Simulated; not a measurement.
# The cost of calculations on AlGeSiH5

AlGeSiH5 has 8 atoms, and is taken here as neutral and with spin multiplicity 1. A run at the CCSD(T)/def2-TZVP level (152 basis functions) took 17 s, on 2 threads of an Intel Xeon Platinum 8259CL (Cascade Lake). Every run below took under a minute.

Neighbour distances include: Ge–Si 2.48 Å, Al–Ge 2.37 Å, Al–Si 2.60 Å, Ge–H 1.74 Å. Single points, computed with an electronic-structure code. Hardware for each run: 2 threads of an Intel Xeon Platinum 8259CL (Cascade Lake).

| Method | Basis | Energy (hartree) | Correlation energy (hartree) | HOMO–LUMO gap (eV) | Dipole (D) | Wall time | Notes |
| --- | --- | --- | --- | --- | --- | --- | --- |
| PBE0 | def2-TZVPD (185 functions) | −2611.41438 | – | 4.75 | 1.00 | 6.3 s | also forces |
| CCSD(T) | def2-TZVP (152 functions) | −2609.60407 | −0.51251 | – | – | 17 s | 19 frozen orbitals |

No cost ratio is given, since the runs differ in settings.

The CCSD(T)/def2-TZVP run was launched with `dft run input.yaml --threads 2 --pin off --max-ram 4350MiB --events-out events.jsonl --progress --plain --runs-dir runs`.

Each time is the wall time of a single run on a shared host, where other jobs can slow it. The program was a development build of December 2026, and later builds may differ in speed. Unless noted, its times include a search for a lower state from other starts. Results belong to these settings; their convergence is not shown here.
